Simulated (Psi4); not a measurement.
# C2H2I: results and run times by method

C2H2I (SMILES [CH]=CI) has 5 atoms, and is taken here as neutral and with spin multiplicity 4, which need not be its ground state. A run at the CCSD/def2-SVP level (64 basis functions) finished in 34 s in Psi4, on 1 thread of an Intel Xeon Platinum 8259CL (Cascade Lake). Every run below took under a minute.

Neighbour distances: C–I 2.15 Å, C–C 1.28 Å, C–H 1.08 Å. Single points, computed with Psi4 1.11. Settings: def2-SVP (64 functions); unrestricted; core potential. Each run used 1 thread of an Intel Xeon Platinum 8259CL (Cascade Lake).

| Method | Energy (hartree) | Correlation energy (hartree) | Dipole (D) | Wall time | Notes |
| --- | --- | --- | --- | --- | --- |
| HF | −373.26645 | – | 0.89 | 4.2 s |  |
| MP2 | −373.57925 | −0.31281 | – | 5.1 s | 6 frozen orbitals |
| CCSD | −373.61688 | −0.35043 | – | 34 s | 6 frozen orbitals |

At the same numerical settings on the same kind of machine, CCSD took about 6.6 times as long as MP2. MP2 gives 89 % of the correlation energy of CCSD.

The CCSD run was launched with `psi4 c2h2i.in c2h2i.out -n 1`.

Times are wall-clock times, each measured once on a host shared with other jobs, which makes it rough. The results hold for the settings shown, and need not be converged.
